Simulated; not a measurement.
The cost of calculations on C14H8O2

C14H8O2 has 24 atoms, and is taken here with a charge of +1 and with spin multiplicity 2. A run at the PBE0-D4/def2-SVP level (264 basis functions) needed 32 s, on 4 threads of an Intel Xeon Platinum 8488C (Sapphire Rapids).

Neighbour distances: C–O 1.23 Å, C–C 1.40 to 1.49 Å, C–H 1.10 Å. Single points, computed with an electronic-structure code. Settings: def2-SVP (264 functions); unrestricted; no search from other starts. Hardware for each run: 4 threads of an Intel Xeon Platinum 8488C (Sapphire Rapids).

Method   Energy (hartree)  Wall time  Notes
PBE-D4   −687.19006        11 s       started from an earlier run
PBE0-D4  −687.19041        32 s

No ratio is drawn from the two times, since the runs differ in settings.

The PBE0-D4 run was launched with:
    dft run in.yaml --threads 4 --pin off --events-out ev --progress --plain --max-ram 6963MiB

Each time is the wall time of a single run on a host shared with other jobs, which makes it rough. The times of the program are those of a development build of December 2026. Results belong to these settings; their convergence is not shown here.
